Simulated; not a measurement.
# The cost of calculations on C6H7In

C6H7In has 14 atoms, and is taken here as neutral and with spin multiplicity 1. A run at the CCSD(T)/def2-SVP level (145 basis functions) took 75 s, on 2 threads of an Arm Neoverse V2. Every run below took under five minutes.

Neighbour distances: In–C 2.30 Å, C–C 1.35 to 1.47 Å, C–H 1.09 to 1.10 Å. Single points, computed with an electronic-structure code. Settings: core potential. Hardware for each run: 2 threads of an Arm Neoverse V2.
- MP2 (def2-TZVPP, 334 functions; 10 frozen orbitals): 29 s; energy −421.73959 hartree, correlation energy −1.23961 hartree
- CCSD(T) (def2-SVP, 145 functions; 10 frozen orbitals): 75 s; energy −421.21182 hartree, correlation energy −0.96966 hartree

No ratio is drawn from the two times, since the runs differ in settings.

Another geometry was used too. Neighbour distances: In–C 2.35 Å, C–C 1.34 to 1.45 Å, C–H 1.08 to 1.10 Å. Single point, run with an electronic-structure code. Settings: def2-SVP (145 functions); no search from other starts; core potential. r²SCAN-D4 took 3.9 s on 2 threads of an Arm Neoverse V2. Result: energy −422.65900 hartree, HOMO–LUMO gap 2.14 eV.

The CCSD(T)/def2-SVP run was launched with `dft run input.yaml --threads 2 --pin off --max-ram 6090MiB --events-out events.jsonl --progress --plain --runs-dir runs`.

Each time is the wall time of a single run on a host shared with other jobs, which makes it rough. The program was a development build of December 2026, and later builds may differ in speed. Unless noted, its times include a search for a lower state from other starts. Results belong to these settings; their convergence is not shown here.
